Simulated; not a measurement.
# Timings for PbClF: PBE, G₀W₀@HSE06 and more

The system is a crystal of composition PbClF. A run at the G₀W₀@HSE06 level (6 atoms, 4×4×2 k mesh) needed 53 s, on one NVIDIA H100 GPU and 2 threads of an AMD EPYC 7R13 (Zen 3). Every run below took under five minutes.

Cell: 6 atoms, space group P4/nmm, edges of 4.106, 4.106 and 7.230 Å, angles of 90°, 20.32 Å³ per atom. Single points, computed with an electronic-structure code. Settings: no spin polarisation.

| Method | Basis | k mesh | Gap (eV) | Pressure (GPa) | Largest force (eV/Å) | Wall time | Hardware | Notes |
| --- | --- | --- | --- | --- | --- | --- | --- | --- |
| PBE | PAW, 420 eV | 4×4×4 | 3.37 | 2.9 | 0.532 | 1.2 s | 4 threads, Arm Neoverse V2 | also forces and stress |
| r²SCAN | PAW, 500 eV | 6×6×4 | 3.82 | 0.7 | 0.332 | 7.2 s | 2 threads, AMD EPYC 7R13 (Zen 3) | also forces, stress, bands on a path and fields on a grid |
| HSE06 | PAW, 420 eV | 4×4×4 | 4.49 | 1.5 | 0.381 | 49 s | 1 × NVIDIA H100 + 2 threads, AMD EPYC 7R13 (Zen 3) | also forces, stress and bands on a path |
| PBE0 | PAW, 420 eV | 4×4×4 | 5.19 | 1.3 | 0.373 | 1.7 min | 1 × NVIDIA H100 + 2 threads, AMD EPYC 7R13 (Zen 3) | also forces, stress, bands on a path and fields on a grid |
| G₀W₀@HSE06 | PAW, 420 eV | 4×4×2 | 5.35 | – | – | 53 s | 1 × NVIDIA H100 + 2 threads, AMD EPYC 7R13 (Zen 3) | 276 empty bands; screening to 100 eV; contour deformation |
| G₀W₀@PBEsol | PAW, 420 eV | 4×4×2 | 4.91 | – | – | 53 s | 1 × NVIDIA H100 + 2 threads, AMD EPYC 7R13 (Zen 3) | 613 empty bands; screening to 170 eV; contour deformation |

No ratio to PBE is drawn for the higher levels, since the runs differ in hardware and settings. The gap is 1.12 eV wider with HSE06 than with PBE. The 5.35 eV of G₀W₀@HSE06 is a quasiparticle gap; its starting point has 4.49 eV.

Starting cell: 6 atoms, space group P4/nmm, edges of 4.111, 4.111 and 7.253 Å, angles of 90°, 20.44 Å³ per atom. Relaxations of cell and atoms, run with an electronic-structure code. Settings: a 6×6×4 k mesh; no spin polarisation. Each one ran with 2 threads of an AMD EPYC 7R13 (Zen 3).

| Method | Basis | Relaxed volume (Å³/atom) | Gap (eV) | Wall time | Notes |
| --- | --- | --- | --- | --- | --- |
| PBE-D4 | PAW, 420 eV | 21.39 | 3.49 | 29 s | also fields on a grid |
| r²SCAN+rVV10 | PAW, 500 eV | 20.01 | 3.88 | 53 s |  |

No cost ratio is given, since the runs differ in settings.

The r²SCAN+rVV10 run was launched with `dft run input.yaml --threads 2 --pin off --max-ram 29491MiB --backend cpu --events-out ev --progress --plain --runs-dir out`.

Times are wall-clock times, each measured once on a shared host, where other jobs can slow it. Other jobs may have used the GPU too. The program was a development build of December 2026, and later builds may differ in speed. Gaps are read on the k mesh, which can miss the band edges. Results belong to these settings; their convergence is not shown here.
